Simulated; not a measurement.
# How long does B3LYP take for CH5BCl2Ge?

CH5BCl2Ge (SMILES ClB(Cl)[CH2][GeH3]) has 10 atoms, and is taken here as neutral and with spin multiplicity 1. A geometry optimisation at the B3LYP-D4/def2-SVP level (121 basis functions) took 54 s, on 2 threads of an Intel Xeon 6975P-C (Granite Rapids).

Neighbour distances at the start include: Ge–C 1.92 Å, B–Cl 1.81 to 1.84 Å, B–C 1.59 Å, Ge–H 1.56 to 1.59 Å. Geometry optimisations, computed with an electronic-structure code. Settings: def2-SVP (121 functions).
- B3LYP-D4: 54 s on 2 threads of an Intel Xeon 6975P-C (Granite Rapids); energy −3062.95486 hartree, dipole 1.56 D
- PBE0: 64 s on 2 threads of an Intel Xeon Platinum 8488C (Sapphire Rapids); energy −3062.21497 hartree, dipole 1.63 D

No cost ratio is given, since the runs differ in hardware and settings.

The B3LYP-D4 run was launched with `dft run input.yaml --threads 2 --pin off --max-ram 3072MiB --backend cpu --events-out ev --progress --plain --runs-dir out`.

Times are wall-clock times, each measured once on a host shared with other jobs, which makes it rough. The program was a development build of December 2026, and later builds may differ in speed. Unless noted, its times include a search for a lower state from other starts. Results belong to these settings; their convergence is not shown here.
